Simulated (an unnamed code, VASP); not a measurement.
# Pb2Sb3P: results and run times by method

The system is a crystal of composition Pb2Sb3P. A relaxation of cell and atoms at the r²SCAN+rVV10 level (6 atoms, 6×6×2 k mesh) finished in 51 s in the unnamed code, on 2 threads of an Arm Neoverse V2.

Starting cell: 6 atoms, space group P-3m1, edges of 4.127, 4.127 and 11.362 Å, angles of 90°, 90° and 120°, 27.94 Å³ per atom. Relaxation of cell and atoms, computed with the unnamed code. Settings: plane waves to 500 eV with PAW; a 6×6×2 k mesh; no spin polarisation. r²SCAN+rVV10 took 51 s on 2 threads of an Arm Neoverse V2. Result: relaxed volume 28.38 Å³/atom, no gap.

The cell is the same as at the start above. Single point with forces and stress, computed with VASP 6.6.1. Settings: plane waves to 500 eV with PAW (P, Pb_d, Sb); a 6×6×4 k mesh; no spin polarisation; PBEsol. Result: no gap, pressure 0.0 GPa, largest force 0.021 eV/Å.

The r²SCAN+rVV10 run was launched with `dft run input.yaml --threads 2 --pin off --max-ram 2211MiB --backend cpu --events-out ev --progress --plain --runs-dir out`.

Times are wall-clock times, each measured once on a shared host, where other jobs can slow it. The unnamed code was a development build of December 2026, and later builds may differ in speed. The results hold for the settings shown, and need not be converged.
